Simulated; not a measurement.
# How long does HSE06 take for Na32CF31?

The system is a supercell of composition Na32CF31. A run at the HSE06 level (64 atoms, 1×1×1 shifted k mesh) finished in 42 s, on one NVIDIA H100 GPU and 4 threads of an AMD EPYC 7R13 (Zen 3).

Cell: 64 atoms, edges of 9.260 Å, angles of 90°, 12.41 Å³ per atom. Single point with forces, populations and analysis of states, computed with an electronic-structure code. Settings: plane waves to 420 eV with PAW; a 1×1×1 shifted k mesh; spin-polarised; symmetry off. HSE06 took 42 s on one NVIDIA H100 GPU and 4 threads of an AMD EPYC 7R13 (Zen 3). Result: gap 4.77 eV, largest force 0.029 eV/Å, net moment 3.00 μB.

Starting cell: 64 atoms, edges of 9.260 Å, angles of 90°, 12.41 Å³ per atom. Its atoms' positions may differ from those above. Relaxation of the atoms, computed with an electronic-structure code. Further output: populations. Settings: plane waves to 420 eV with PAW; a 1×1×1 shifted k mesh; spin-polarised; symmetry off. PBEsol took 15 s on one NVIDIA H100 GPU and 4 threads of an AMD EPYC 7R13 (Zen 3). Result: gap 2.78 eV, net moment 3.00 μB.

The HSE06 run was launched with `dft run in.yaml --threads 4 --pin off --max-ram 61750MiB --runs-dir r --events-out ev --progress --plain --backend cuda --devices 0, --max-vram 37GiB`.

Times are wall-clock times, each measured once on a shared host, where other jobs can slow it. Other jobs may have used the GPU too. The program was a development build of December 2026, and later builds may differ in speed. With spin, its times can include a search for a lower state. Gaps lie between the cell's highest filled and lowest empty level on the k mesh. The results hold for the settings shown, and need not be converged.
